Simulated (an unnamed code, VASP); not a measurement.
# How long does HSE06 take for ZrTiN2?

The system is a crystal of composition ZrTiN2. A relaxation of cell and atoms at the HSE06 level (4 atoms, 6×6×6 k mesh) needed 4.9 min in the unnamed code, on one NVIDIA H100 GPU and 2 threads of an AMD EPYC 7R13 (Zen 3).

Starting cell: 4 atoms, space group R-3m, edges of 5.431 Å, angles of 33.7°, 10.98 Å³ per atom. Relaxations of cell and atoms, run with the unnamed code. Settings: plane waves to 420 eV with PAW; no spin polarisation.
- PBE (18×18×18 mesh; also fields on a grid): 3.2 min on 1 thread of an Intel Xeon Platinum 8259CL (Cascade Lake); relaxed volume 10.87 Å³/atom, no gap
- HSE06 (6×6×6 mesh): 4.9 min on one NVIDIA H100 GPU and 2 threads of an AMD EPYC 7R13 (Zen 3); relaxed volume 10.59 Å³/atom, no gap
- PBE0 (6×6×6 mesh): 8.0 min on one NVIDIA H100 GPU and 2 threads of an AMD EPYC 7R13 (Zen 3); relaxed volume 10.59 Å³/atom, no gap

No ratio to PBE is drawn for HSE06 or PBE0, since the runs differ in hardware and settings.

The starting cell is the same as at the start above. Relaxations of cell and atoms, computed with VASP 6.6.1. Settings: plane waves to 600 eV with PAW (N, Ti_sv, Zr_sv); no spin polarisation.
- PBEsol (10×10×10 mesh): relaxed volume 10.56 Å³/atom, no gap
- r²SCAN (7×7×7 mesh): relaxed volume 10.82 Å³/atom, no gap

The r²SCAN run was launched with `mpirun -np 1 vasp_std > vasp.out`.

Times are wall-clock times, each measured once on a host shared with other jobs, which makes it rough. Other jobs may have used the GPU too. The unnamed code was a development build of December 2026, and later builds may differ in speed. Results belong to these settings; their convergence is not shown here.
